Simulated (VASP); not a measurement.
# What PBE and r²SCAN cost for MgVOF2

The system is a periodic cell of composition MgVOF2. A run at the r²SCAN level (5 atoms, 6×5×4 k mesh) took 11 min in VASP, with 1 MPI rank on an Intel Xeon.

Cell: 5 atoms, edges of 3.162, 4.124 and 5.479 Å, angles of 112°, 106.4° and 90°, 12.62 Å³ per atom. Single points with forces, stress and populations, computed with VASP 6.6.1. Settings: spin-polarised.
- PBE (plane waves to 520 eV with PAW (F, Mg, O, V_sv); 9×7×6 mesh): 9.2 min with 1 MPI rank on an AMD EPYC (Zen 5); no gap, pressure −2.4 GPa, largest force 0.667 eV/Å, net moment 3.00 μB
- r²SCAN (plane waves to 660 eV with PAW (F, Mg, O, V_sv); 6×5×4 mesh; also fields on a grid): 11 min with 1 MPI rank on an Intel Xeon; gap 0.33 eV, pressure −6.0 GPa, largest force 0.785 eV/Å, net moment 3.00 μB

No ratio is drawn from the two times, since the runs differ in hardware and settings. The forces show that the atoms are well away from equilibrium. The time of r²SCAN includes a first step with PBE, which took 3.2 min.

Each step of the r²SCAN run was launched with `mpirun -np 1 vasp_std > vasp.out`.

Each time is the wall time of a single run on a shared host, where other jobs can slow it. Gaps are read on the k mesh, which can miss the band edges. The results hold for the settings shown, and need not be converged.
